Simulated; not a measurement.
How long does PBE0 take for CCl2InN?

CCl2InN has 5 atoms, and is taken here with a charge of −1 and with spin multiplicity 2. A run at the PBE0-D4/def2-TZVPD level (222 basis functions) finished in 19 s, on 4 threads of an Arm Neoverse V2, building on an earlier run. Every run below took under a minute.

Neighbour distances: In–Cl 2.32 Å, In–C 2.10 Å, C–N 1.16 Å. Single points, computed with an electronic-structure code. Settings: def2-TZVPD (222 functions); unrestricted; no search from other starts; core potential; started from an earlier run. Each one ran with 4 threads of an Arm Neoverse V2.

Method     Energy (hartree)  Wall time
PBE-D4     −1203.10855       11 s
r²SCAN-D4  −1203.54882       14 s
PBE0-D4    −1203.17720       19 s

No ratio to PBE-D4 is drawn for r²SCAN-D4 or PBE0-D4, because of a start from an earlier run. The highest filled level lies above zero in at least one run, where the extra charge is then held only by the finite basis.

The PBE0-D4 run was launched with:
    dft run in.yaml --threads 4 --pin off --events-out ev --progress --plain --max-ram 3916MiB

Each time is the wall time of a single run on a shared host, where other jobs can slow it. The times of the program are those of a development build of December 2026. The results hold for the settings shown, and need not be converged.
